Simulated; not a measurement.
# What r²SCAN and CCSD(T) cost for C4H8BNSi

C4H8BNSi (SMILES Bn1cccc1[SiH3]) has 15 atoms, and is taken here as neutral and with spin multiplicity 1. A run at the CCSD(T)/def2-SVP level (142 basis functions) finished in 14 s, on 2 threads of an Intel Xeon 6975P-C (Granite Rapids).

Neighbour distances include: Si–C 1.87 Å, C–N 1.40 to 1.42 Å, C–C 1.37 to 1.44 Å, B–N 1.43 Å. Single points, run with an electronic-structure code. Each run used 2 threads of an Intel Xeon 6975P-C (Granite Rapids).
- MP2 (def2-TZVPP, 340 functions; 11 frozen orbitals): 11 s; energy −525.36108 hartree, correlation energy −1.06534 hartree
- CCSD(T) (def2-SVP, 142 functions; 11 frozen orbitals): 14 s; energy −524.90951 hartree, correlation energy −0.97142 hartree

No ratio is drawn from the two times, since the runs differ in settings.

Another geometry was used too. Neighbour distances include: Si–C 1.87 Å, C–N 1.38 to 1.39 Å, C–C 1.36 to 1.42 Å, B–N 1.41 Å. Single point, run with an electronic-structure code. Settings: def2-SVP (142 functions); no search from other starts. r²SCAN-D4 took 1.6 s on 2 threads of an Intel Xeon 6975P-C (Granite Rapids). Result: energy −525.90210 hartree, HOMO–LUMO gap 3.71 eV.

The CCSD(T)/def2-SVP run was launched with `dft run input.yaml --threads 2 --pin off --max-ram 5220MiB --events-out events.jsonl --progress --plain --runs-dir runs`.

Each time is the wall time of a single run on a host shared with other jobs, which makes it rough. The times of the program are those of a development build of December 2026. Unless noted, its times include a search for a lower state from other starts. The results hold for the settings shown, and need not be converged.
